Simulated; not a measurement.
# What PBE and r²SCAN cost for ScAu3

The system is a crystal of composition ScAu3. A run at the r²SCAN level (8 atoms, 9×9×8 k mesh) needed 1.7 min, on 2 threads of an Arm Neoverse N1. Every run below took under five minutes.

Cell: 8 atoms, space group P6_3/mmc, edges of 5.919, 5.919 and 4.776 Å, angles of 90°, 90° and 120°, 18.11 Å³ per atom. Single points with forces and stress, run with an electronic-structure code. Settings: no spin polarisation.

| Method | Basis | k mesh | Gap (eV) | Pressure (GPa) | Largest force (eV/Å) | Wall time | Hardware | Notes |
| --- | --- | --- | --- | --- | --- | --- | --- | --- |
| PBE | PAW, 420 eV | 6×6×4 | none | 2.6 | 0.013 | 19 s | 1 thread, Intel Xeon Platinum 8259CL (Cascade Lake) |  |
| r²SCAN | PAW, 500 eV | 9×9×8 | none | −0.3 | 0.037 | 1.7 min | 2 threads, Arm Neoverse N1 | also Bader charges and fields on a grid |

No ratio is drawn from the two times, since the runs differ in hardware and settings.

The r²SCAN run was launched with `dft run input.yaml --threads 2 --pin off --max-ram 4096MiB --backend cpu --events-out ev --progress --plain --runs-dir out`.

Each time is the wall time of a single run on a host shared with other jobs, which makes it rough. The times of the program are those of a development build of December 2026. The results hold for the settings shown, and need not be converged.
